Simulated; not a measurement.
C3H9In at 9 levels of theory: results, times and hardware

C3H9In has 13 atoms, and is taken here as neutral and with spin multiplicity 1. A run at the CCSD(T)/def2-TZVP level (197 basis functions) took 76 s, on 4 threads of an Arm Neoverse V2, building on an earlier run.

Neighbour distances: In–C 2.18 Å, C–C 1.52 to 1.53 Å, In–H 1.74 Å, C–H 1.10 to 1.11 Å. Single points, computed with an electronic-structure code. Settings: no search from other starts. Each one ran with 4 threads of an Arm Neoverse V2.

Method        Basis                      Energy (hartree)  Correlation energy (hartree)  HOMO–LUMO gap (eV)  Wall time  Notes
PBE-D4        def2-TZVP (197 functions)  −309.70418        –                             3.66                1.6 s      core potential; started from an earlier run
r²SCAN-D4     def2-TZVP (197 functions)  −309.86711        –                             4.16                3.6 s      core potential; started from an earlier run
HF            STO-3G (51 functions)      −5800.32458       –                             13.41               0.30 s
CAM-B3LYP-D4  def2-TZVP (197 functions)  −309.78628        –                             7.56                2.6 s      core potential; started from an earlier run
HSE06-D4      def2-TZVP (197 functions)  −309.71910        –                             4.74                2.5 s      core potential; started from an earlier run
ωB97M-V       def2-TZVP (197 functions)  −309.73737        –                             9.06                7.5 s      core potential; started from an earlier run
B2PLYP        def2-TZVP (197 functions)  −309.52903        –                             –                   3.8 s      7 frozen orbitals; core potential; started from an earlier run
RPA@PBE       def2-TZVP (197 functions)  −309.31244        −1.30694                      –                   4.9 s      7 frozen orbitals; core potential; started from an earlier run
CCSD(T)       def2-TZVP (197 functions)  −308.93538        −0.87987                      –                   76 s       7 frozen orbitals; core potential; started from an earlier run

No ratio to PBE-D4/def2-TZVP is drawn for the higher levels, because of a start from an earlier run.

The CCSD(T)/def2-TZVP run was launched with:
    dft run in.yaml --threads 4 --pin off --events-out ev --progress --plain --max-ram 3916MiB

Each time is the wall time of a single run on a shared host, where other jobs can slow it. The times of the program are those of a development build of December 2026. Results belong to these settings; their convergence is not shown here.
